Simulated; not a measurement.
What HF and r²SCAN cost for GeSiH5TeF

GeSiH5TeF (SMILES [F][GeH-][TeH+][SiH3]) has 9 atoms, and is taken here as neutral and with spin multiplicity 1. A run at the r²SCAN-D4/def2-SVP level (115 basis functions) needed 1.6 s, on 2 threads of an Intel Xeon 6975P-C (Granite Rapids).

Neighbour distances include: Ge–Te 2.84 Å, Si–Te 2.53 Å, Ge–F 1.86 Å, Te–H 1.64 Å. Single points, run with an electronic-structure code. Hardware for each run: 2 threads of an Intel Xeon 6975P-C (Granite Rapids).

Method     Basis                     Energy (hartree)  HOMO–LUMO gap (eV)  Wall time  Notes
r²SCAN-D4  def2-SVP (115 functions)  −2736.96963       3.40                1.6 s      no search from other starts; core potential
HF         STO-3G (64 functions)     −8985.39172       –                   0.46 s

No ratio is drawn from the two times, since the runs differ in settings.

The r²SCAN-D4/def2-SVP run was launched with:
    dft run input.yaml --threads 2 --pin off --max-ram 4350MiB --events-out events.jsonl --progress --plain --runs-dir runs

Times are wall-clock times, each measured once on a shared host, where other jobs can slow it. The times of the program are those of a development build of December 2026. Unless noted, its times include a search for a lower state from other starts. The results hold for the settings shown, and need not be converged.
